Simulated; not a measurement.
# The cost of calculations on Zn3SeF4

Zn3SeF4 has 8 atoms, and is taken here as neutral and with spin multiplicity 1. A run at the MP2/def2-TZVP level (316 basis functions) finished in 9.5 s, on 4 threads of an Intel Xeon 6975P-C (Granite Rapids), building on an earlier run. Every run below took under a minute.

Neighbour distances: Zn–Se 2.27 to 2.45 Å, Zn–Zn 2.99 Å, Zn–F 1.73 to 1.92 Å. Single points, run with an electronic-structure code. Settings: def2-TZVP (316 functions); no search from other starts; started from an earlier run. Hardware for each run: 4 threads of an Intel Xeon 6975P-C (Granite Rapids).
- PBE-D4 (also forces): 3.4 s; energy −8138.01858 hartree, HOMO–LUMO gap 4.34 eV, dipole 3.50 D
- revPBE-D4: 2.7 s; energy −8138.85609 hartree, HOMO–LUMO gap 4.38 eV
- r²SCAN-D4: 5.5 s; energy −8139.34172 hartree, HOMO–LUMO gap 4.93 eV
- PBE0-D4: 9.0 s; energy −8138.14266 hartree, HOMO–LUMO gap 6.68 eV
- ωB97X-V: 14 s; energy −8138.68489 hartree, HOMO–LUMO gap 10.85 eV
- MP2 (40 frozen orbitals): 9.5 s; energy −8133.97210 hartree, correlation energy −2.52895 hartree

No ratio to PBE-D4 is drawn for the higher levels, since the runs differ in settings.

The MP2 run was launched with `dft run in.yaml --threads 4 --pin off --events-out ev --progress --plain --max-ram 8704MiB`.

Times are wall-clock times, each measured once on a host shared with other jobs, which makes it rough. The program was a development build of December 2026, and later builds may differ in speed. The results hold for the settings shown, and need not be converged.
